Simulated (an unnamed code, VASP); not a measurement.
FeSi32C32 at 4 levels of theory: results, times and hardware

The system is a supercell of composition FeSi32C32 with a charge of +2 per cell.

Cell: 65 atoms, edges of 8.714 Å, angles of 90°, 10.18 Å³ per atom. Single points with forces and populations, run with the unnamed code. Settings: spin-polarised. Each one ran with one NVIDIA H100 GPU and 2 threads of an AMD EPYC 7R13 (Zen 3).

Method  Basis        k mesh         Gap (eV)  Largest force (eV/Å)  Net moment (μB)  Wall time  Notes
PBE     PAW, 420 eV  1×1×1 shifted  0.24      0.158                 4.00             15 s       symmetry off; also analysis of states
PBEsol  PAW, 420 eV  3×3×3          none      0.317                 4.00             51 s
r²SCAN  PAW, 500 eV  1×1×1 shifted  0.51      0.266                 4.00             28 s       symmetry off; also analysis of states

No ratio to PBE is drawn for r²SCAN, since the runs differ in settings.

The cell is the same as above. Single points with forces, stress and populations, computed with VASP 6.6.1. Settings: plane waves to 520 eV with PAW (C, Fe, Si); a 1×1×1 k mesh; spin-polarised.

Method  Largest force (eV/Å)  Net moment (μB)  Hardware                                              Notes
PBEsol  0.297                 3.99             1 MPI rank, Intel Xeon
HSE06   0.591                 4.00             1 × NVIDIA H100 + 4 MPI ranks, AMD EPYC 7R13 (Zen 3)  PRECFOCK = Fast

Each step of the HSE06 run was launched with:
    mpirun -np 4 vasp_gam > vasp.out

Times are wall-clock times, each measured once on a shared host, where other jobs can slow it. Other jobs may have used the GPU too. The times of the unnamed code are those of a development build of December 2026. With spin, its times can include a search for a lower state. Gaps lie between the cell's highest filled and lowest empty level on the k mesh. The 1×1×1 mesh is coarse, and a denser one would cost more. Results belong to these settings; their convergence is not shown here.
